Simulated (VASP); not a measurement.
# PdTl2O3 at 2 levels of theory: results, times and hardware

The system is a crystal of composition PdTl2O3. A run at the r²SCAN level (6 atoms, 8×8×8 k mesh) needed 9.8 min in VASP, with 1 MPI rank on an Intel Xeon Platinum 8488C (Sapphire Rapids). Every run below took under ten minutes.

Cell: 6 atoms, space group Immm, edges of 3.454, 3.889 and 6.787 Å, angles of 73.4°, 75.3° and 90°, 14.04 Å³ per atom. Single point with forces, stress, populations and fields on a grid, run with VASP 6.6.1. Settings: plane waves to 600 eV with PAW (O, Pd, Tl_d); a 5×5×5 k mesh; noncollinear spin. LDA+SOC took 3.3 min with 4 MPI ranks on an Intel Xeon Platinum 8488C (Sapphire Rapids). Result: pressure 2.4 GPa, largest force 0.668 eV/Å.

The forces show that the atoms are well away from equilibrium.

Another cell: 6 atoms, space group Immm, edges of 3.486, 3.926 and 6.851 Å, angles of 73.4°, 75.3° and 90°, 14.43 Å³ per atom. Single point with forces, stress and populations, computed with VASP 6.6.1. Settings: plane waves to 520 eV with PAW (O, Pd, Tl_d); an 8×8×8 k mesh; no spin polarisation. r²SCAN took 9.8 min with 1 MPI rank on an Intel Xeon Platinum 8488C (Sapphire Rapids). Result: no gap, pressure 5.6 GPa, largest force 0.723 eV/Å.

The forces show that the atoms are well away from equilibrium. The time of r²SCAN includes a first step with PBE, which took 2.5 min.

Each step of the r²SCAN run was launched with `mpirun -np 1 vasp_std > vasp.out`.

Times are wall-clock times, each measured once on a shared host, where other jobs can slow it. Results belong to these settings; their convergence is not shown here.
